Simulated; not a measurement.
# CH4Cl2OSi at 8 levels of theory: results, times and hardware

CH4Cl2OSi (SMILES O[SiH](Cl)CCl) has 9 atoms, and is taken here as neutral and with spin multiplicity 1. A run at the CCSD(T)/def2-TZVPP level (244 basis functions) finished in 3.4 min, on 4 threads of an Arm Neoverse N1.

Neighbour distances include: Si–Cl 2.05 Å, C–Cl 1.79 Å, Si–O 1.63 Å, Si–C 1.88 Å. Single points, computed with an electronic-structure code. Hardware for each run: 4 threads of an Arm Neoverse N1.

| Method | Basis | Energy (hartree) | Correlation energy (hartree) | HOMO–LUMO gap (eV) | Dipole (D) | Wall time | Notes |
| --- | --- | --- | --- | --- | --- | --- | --- |
| PBE-D4 | def2-TZVPP (244 functions) | −1325.17671 | – | 5.84 | 1.51 | 3.9 s | also forces |
| r²SCAN-D4 | def2-TZVPP (244 functions) | −1325.68704 | – | 6.45 | 1.57 | 9.0 s | also forces |
| B3LYP-D4 | def2-TZVPP (244 functions) | −1325.89604 | – | 7.74 | 1.58 | 9.0 s | also forces |
| PBE0-D4 | def2-TZVPP (244 functions) | −1325.28572 | – | 8.22 | – | 6.0 s |  |
| ωB97X-V | def2-TZVPP (244 functions) | −1325.61362 | – | 12.80 | – | 14 s |  |
| B2PLYP | def2-TZVPP (244 functions) | −1325.36675 | – | – | – | 8.5 s | 17 frozen orbitals |
| MP2 | def2-QZVPP (444 functions) | −1324.22603 | −0.98993 | – | – | 30 s | 17 frozen orbitals |
| CCSD(T) | def2-TZVPP (244 functions) | −1324.19577 | −0.99998 | – | – | 3.4 min | 17 frozen orbitals |

At the same numerical settings on the same kind of machine, r²SCAN-D4/def2-TZVPP took about 2.3 times as long as PBE-D4/def2-TZVPP, and B3LYP-D4/def2-TZVPP about 2.3 times. No ratio to PBE-D4/def2-TZVPP is drawn for the other higher levels, since the runs differ in settings.

The CCSD(T)/def2-TZVPP run was launched with `dft run in.yaml --threads 4 --pin off --events-out ev --progress --plain --max-ram 10444MiB`.

Times are wall-clock times, each measured once on a host shared with other jobs, which makes it rough. The times of the program are those of a development build of December 2026. Unless noted, its times include a search for a lower state from other starts. The results hold for the settings shown, and need not be converged.
